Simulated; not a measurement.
# C4H8BFS: results and run times by method

C4H8BFS (SMILES FBC1CCSC1) has 15 atoms, and is taken here as neutral and with spin multiplicity 1. A run at the CCSD(T)/def2-SVP level (142 basis functions) finished in 28 s, on 4 threads of an Arm Neoverse V1. Every run below took under a minute.

Neighbour distances include: C–S 1.84 Å, B–F 1.33 Å, C–C 1.53 to 1.54 Å, B–C 1.57 Å. Single points, computed with an electronic-structure code. Each one ran with 4 threads of an Arm Neoverse V1.
- MP2 (def2-TZVPP, 340 functions; 11 frozen orbitals): 9.3 s; energy −679.15889 hartree, correlation energy −1.19902 hartree
- CCSD(T) (def2-SVP, 142 functions; 11 frozen orbitals): 28 s; energy −678.55029 hartree, correlation energy −1.05188 hartree

No ratio is drawn from the two times, since the runs differ in settings.

Another geometry was used too. Neighbour distances include: C–S 1.83 Å, B–F 1.31 Å, C–C 1.52 to 1.54 Å, B–C 1.59 Å. Single point, run with an electronic-structure code. Settings: def2-SVP (142 functions); no search from other starts. r²SCAN-D4 took 2.0 s on 4 threads of an Arm Neoverse V1. Result: energy −679.65875 hartree.

The CCSD(T)/def2-SVP run was launched with `dft run input.yaml --threads 4 --pin off --max-ram 7830MiB --events-out events.jsonl --progress --plain --runs-dir runs`.

Each time is the wall time of a single run on a shared host, where other jobs can slow it. The times of the program are those of a development build of December 2026. Unless noted, its times include a search for a lower state from other starts. Results belong to these settings; their convergence is not shown here.
